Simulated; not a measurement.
# C2H2FNO at 11 levels of theory: results, times and hardware

C2H2FNO (SMILES N#COCF) has 7 atoms, and is taken here as neutral and with spin multiplicity 1. A run at the CCSD(T)/cc-pVDZ level (80 basis functions) needed 19 s, on 1 thread of an Intel Xeon Platinum 8259CL (Cascade Lake).

Neighbour distances: C–F 1.34 Å, C–O 1.28 to 1.44 Å, C–N 1.15 Å, C–H 1.09 Å. Single points, run with an electronic-structure code. Settings: cc-pVDZ (80 functions). Hardware for each run: 1 thread of an Intel Xeon Platinum 8259CL (Cascade Lake).

| Method | Energy (hartree) | Correlation energy (hartree) | HOMO–LUMO gap (eV) | Wall time | Notes |
| --- | --- | --- | --- | --- | --- |
| PBE | −306.86212 | – | 7.13 | 5.7 s |  |
| revPBE | −307.10237 | – | 7.16 | 5.4 s |  |
| r²SCAN | −307.04042 | – | 7.78 | 8.7 s |  |
| HF | −305.62275 | – | 16.70 | 2.6 s |  |
| B3LYP | −307.18887 | – | 9.23 | 6.3 s |  |
| HSE06 | −306.85169 | – | 9.03 | 6.0 s |  |
| PBE0 | −306.86512 | – | 9.83 | 6.9 s |  |
| PBE-QIDH | −306.75039 | – | – | 8.1 s | 5 frozen orbitals |
| MP2 | −306.39986 | −0.77711 | – | 3.3 s | 5 frozen orbitals |
| RPA@PBE | −306.74008 | −1.16371 | – | 8.4 s | 5 frozen orbitals |
| CCSD(T) | −306.44422 | −0.82147 | – | 19 s | 5 frozen orbitals |

With matching settings and hardware, PBE-QIDH took about 1.4 times as long as PBE, MP2 about 0.58 times and RPA@PBE about 1.5 times. A ratio under one can come from fewer iterations or a quieter host. No ratio to PBE is drawn for r²SCAN or CCSD(T), since the runs differ in settings. MP2 gives 95 % of the correlation energy of CCSD(T).

The CCSD(T) run was launched with `dft run run.yaml --threads 1 --pin off --max-ram 2610MiB --events-out events.jsonl --progress --plain --runs-dir runs`.

Times are wall-clock times, each measured once on a host shared with other jobs, which makes it rough. The program was a development build of December 2026, and later builds may differ in speed. Unless noted, its times include a search for a lower state from other starts. The results hold for the settings shown, and need not be converged.
